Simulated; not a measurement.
# What PBE and B2PLYP cost for Be8O7

Be8O7 has 15 atoms, and is taken here as neutral and with spin multiplicity 3, which need not be its ground state. A run at the B2PLYP/def2-TZVP level (369 basis functions) needed 52 s, on 4 threads of an Arm Neoverse V1, building on an earlier run. Every run below took under a minute.

Neighbour distances: Be–O 1.42 to 1.63 Å, Be–Be 2.20 to 2.23 Å. Single points, computed with an electronic-structure code. Settings: unrestricted; no search from other starts. Hardware for each run: 4 threads of an Arm Neoverse V1.
- PBE-D4 (def2-TZVP, 369 functions; started from an earlier run): 15 s; energy −644.83959 hartree
- r²SCAN-D4 (def2-TZVP, 369 functions; started from an earlier run): 32 s; energy −645.32072 hartree
- HF (STO-3G, 75 functions): 1.8 s; energy −633.54807 hartree
- PBE0-D4 (def2-TZVP, 369 functions; started from an earlier run): 39 s; energy −644.86528 hartree
- r²SCAN0-D4 (def2-TZVP, 369 functions; started from an earlier run): 54 s; energy −645.23300 hartree
- B2PLYP (def2-TZVP, 369 functions; 7 frozen orbitals; started from an earlier run): 52 s; energy −645.24323 hartree

No ratio to PBE-D4/def2-TZVP is drawn for the higher levels, because of a start from an earlier run.

The B2PLYP/def2-TZVP run was launched with `dft run in.yaml --threads 4 --pin off --events-out ev --progress --plain --max-ram 6963MiB`.

Times are wall-clock times, each measured once on a shared host, where other jobs can slow it. The program was a development build of December 2026, and later builds may differ in speed. The results hold for the settings shown, and need not be converged.
